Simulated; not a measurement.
# Li7Nb8CO24: results and run times by method

The system is a supercell of composition Li7Nb8CO24 with a charge of +2 per cell. A run at the HSE06 level (40 atoms, 1×1×1 shifted k mesh) needed 1.9 min, on 8 threads of an Intel Xeon Platinum 8259CL (Cascade Lake), building on an earlier run.

Cell: 40 atoms, edges of 5.550, 11.101 and 11.101 Å, angles of 55.7°, 10.90 Å³ per atom. Single points with forces, run with an electronic-structure code. Settings: a 1×1×1 shifted k mesh; spin-polarised; total moment held. Each run used 8 threads of an Intel Xeon Platinum 8259CL (Cascade Lake).

| Method | Basis | Gap (eV) | Largest force (eV/Å) | Net moment (μB) | Wall time | Notes |
| --- | --- | --- | --- | --- | --- | --- |
| PBE | PAW (an earlier set), 550 eV | 0.30 | 0.035 | 1.00 | 11 s |  |
| r²SCAN | PAW (an earlier set), 500 eV | 0.46 | 0.478 | 1.00 | 24 s |  |
| HSE06 | PAW (an earlier set), 420 eV | 0.97 | 0.965 | 1.00 | 1.9 min | started from an earlier run; also populations, field gradients and analysis of states |

No ratio to PBE is drawn for r²SCAN or HSE06, since the runs differ in settings. At one k point in this cell, the results of HSE06 may be off.

The HSE06 run was launched with `dft run input.yaml --threads 8 --pin off --max-ram 19783MiB --backend cpu --events-out ev --progress --plain --runs-dir out`.

Each time is the wall time of a single run on a shared host, where other jobs can slow it. The times of the program are those of a development build of December 2026. With spin, its times can include a search for a lower state. Gaps lie between the cell's highest filled and lowest empty level on the k mesh. The 1×1×1 mesh is coarse, and a denser one would cost more. Results belong to these settings; their convergence is not shown here.
